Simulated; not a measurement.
# The cost of calculations on CH4B2S

CH4B2S (SMILES B1C2[BH2-][S+]12) has 8 atoms, and is taken here as neutral and with spin multiplicity 1. A run at the r²SCAN-D4/def2-SVP level (80 basis functions) needed 2.4 s, on 2 threads of an Intel Xeon at 2.5 GHz (Skylake/Cascade Lake). Every run below took under ten seconds.

Neighbour distances include: C–S 1.93 Å, B–S 1.78 to 2.02 Å, B–C 1.49 to 1.57 Å, C–H 1.08 Å. Single points, run with an electronic-structure code. Each run used 2 threads of an Intel Xeon at 2.5 GHz (Skylake/Cascade Lake).
- r²SCAN-D4 (def2-SVP, 80 functions; no search from other starts): 2.4 s; energy −488.09210 hartree, HOMO–LUMO gap 4.66 eV
- HF (STO-3G, 28 functions): 0.43 s; energy −481.63006 hartree

No cost ratio is given, since the runs differ in settings.

The r²SCAN-D4/def2-SVP run was launched with `dft run input.yaml --threads 2 --pin off --max-ram 4350MiB --events-out events.jsonl --progress --plain --runs-dir runs`.

Each time is the wall time of a single run on a host shared with other jobs, which makes it rough. The times of the program are those of a development build of December 2026. Unless noted, its times include a search for a lower state from other starts. Results belong to these settings; their convergence is not shown here.
